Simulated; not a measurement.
The cost of calculations on C4H9BO3

C4H9BO3 (SMILES CCC1COB(O)O1) has 17 atoms, and is taken here as neutral and with spin multiplicity 1. A run at the CCSD(T)/def2-SVP level (157 basis functions) took 56 s, on 4 threads of an Arm Neoverse V1.

Neighbour distances include: C–O 1.42 to 1.43 Å, B–O 1.35 to 1.38 Å, C–C 1.52 to 1.55 Å, O–H 0.96 Å. Single points, run with an electronic-structure code. Each run used 4 threads of an Arm Neoverse V1.

Method   Basis                       Energy (hartree)  Correlation energy (hartree)  Wall time  Notes
MP2      def2-TZVPP (374 functions)  −407.78692        −1.47524                      11 s       8 frozen orbitals
CCSD(T)  def2-SVP (157 functions)    −407.12154        −1.28171                      56 s       8 frozen orbitals

No ratio is drawn from the two times, since the runs differ in settings.

Another geometry was used too. Neighbour distances include: C–O 1.41 to 1.42 Å, B–O 1.34 to 1.38 Å, C–C 1.52 to 1.55 Å, O–H 0.96 Å. Single point, computed with an electronic-structure code. Settings: def2-SVP (157 functions); no search from other starts. r²SCAN-D4 took 2.2 s on 4 threads of an Arm Neoverse V1. Result: energy −407.98921 hartree.

The CCSD(T)/def2-SVP run was launched with:
    dft run input.yaml --threads 4 --pin off --max-ram 7830MiB --events-out events.jsonl --progress --plain --runs-dir runs

Each time is the wall time of a single run on a host shared with other jobs, which makes it rough. The program was a development build of December 2026, and later builds may differ in speed. Unless noted, its times include a search for a lower state from other starts. The results hold for the settings shown, and need not be converged.
